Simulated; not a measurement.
# How long does HSE06 take for BeB63P64?

The system is a supercell of composition BeB63P64. A run at the HSE06 level (128 atoms, 1×1×1 shifted k mesh) took 70 s, on one NVIDIA H100 GPU and 4 threads of an AMD EPYC 7R13 (Zen 3), building on an earlier run. Every run below took under five minutes.

Cell: 128 atoms, edges of 12.864 Å, angles of 60°, 11.76 Å³ per atom. Single points with forces, computed with an electronic-structure code. Settings: spin-polarised; total moment held. Hardware for each run: one NVIDIA H100 GPU and 4 threads of an AMD EPYC 7R13 (Zen 3).

| Method | Basis | k mesh | Gap (eV) | Largest force (eV/Å) | Net moment (μB) | Wall time | Notes |
| --- | --- | --- | --- | --- | --- | --- | --- |
| PBE | PAW (an earlier set), 420 eV | 2×2×2 shifted | none | 0.203 | 1.00 | 29 s | started from an earlier run; also populations, field gradients and analysis of states |
| r²SCAN | PAW (an earlier set), 500 eV | 2×2×2 shifted | none | 0.204 | 1.00 | 13 s |  |
| HSE06 | PAW (an earlier set), 420 eV | 1×1×1 shifted | – | 0.180 | – | 70 s | started from an earlier run; also populations, field gradients and analysis of states |

No ratio to PBE is drawn for r²SCAN or HSE06, since the runs differ in settings. At one k point in this cell, the results of HSE06 may be off.

Times are wall-clock times, each measured once on a host shared with other jobs, which makes it rough. Other jobs may have used the GPU too. The program was a development build of December 2026, and later builds may differ in speed. With spin, its times can include a search for a lower state. Results belong to these settings; their convergence is not shown here.
